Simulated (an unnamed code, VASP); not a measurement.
# What PBEsol and HSE06 cost for CsSnBr3

The system is a periodic cell of composition CsSnBr3. A run at the HSE06 level (40 atoms, 1×1×1 k mesh) took 7.2 min in VASP, on one NVIDIA H100 GPU and 4 MPI ranks on an AMD EPYC 7R13 (Zen 3).

Cell: 40 atoms, space group Pm-3m, edges of 11.500 Å, angles of 90°, 38.02 Å³ per atom. Single points, computed with VASP 6.6.1. Settings: no spin polarisation.

| Method | Basis | k mesh | Gap (eV) | Pressure (GPa) | Wall time | Hardware | Notes |
| --- | --- | --- | --- | --- | --- | --- | --- |
| PBEsol | PAW (Br, Cs_sv, Sn_d), 500 eV | 1×1×1 shifted | 2.29 | 0.0 | 27 min | 1 MPI rank, virtual AMD Turin | symmetry off |
| r²SCAN | PAW (Br, Cs_sv, Sn_d), 550 eV | 1×1×1 shifted | 2.50 | 0.8 | 33 min | 4 MPI ranks, Intel Xeon Platinum 8259CL (Cascade Lake) | symmetry off |
| HSE06 | PAW (Br, Cs_sv, Sn_d), 400 eV | 1×1×1 | 0.81 | 3.1 | 7.2 min | 1 × NVIDIA H100 + 4 MPI ranks, AMD EPYC 7R13 (Zen 3) | PRECFOCK = Fast |

No ratio to PBEsol is drawn for r²SCAN or HSE06, since the runs differ in hardware and settings. The times of r²SCAN and HSE06 include a first step with PBE, which took 8.4 min and 88 s. A busy host probably lengthened the runs of PBEsol and HSE06.

The cell is the same as above. Single points with forces, populations and analysis of states, computed with the unnamed code. Settings: no spin polarisation. Each run used 7 threads of an Arm Neoverse V2.

| Method | Basis | k mesh | Gap (eV) | Notes |
| --- | --- | --- | --- | --- |
| PBEsol | PAW, 420 eV | 1×1×1 shifted | 2.28 | symmetry off; also stress |
| r²SCAN | PAW, 500 eV | 1×1×1 | 0.42 |  |
| HSE06 | PAW, 420 eV | 1×1×1 shifted | 2.95 | symmetry off |

No ratio to PBEsol is drawn for r²SCAN or HSE06, since the runs differ in settings. The gap is 0.67 eV wider with HSE06 than with PBEsol.

Each step of the HSE06 (VASP) run was launched with `mpirun -np 4 vasp_gam > vasp.out`.

Each time is the wall time of a single run on a host shared with other jobs, which makes it rough. Other jobs may have used the GPU too. The unnamed code was a development build of December 2026. Gaps are read on the k mesh, which can miss the band edges. Results belong to these settings; their convergence is not shown here.
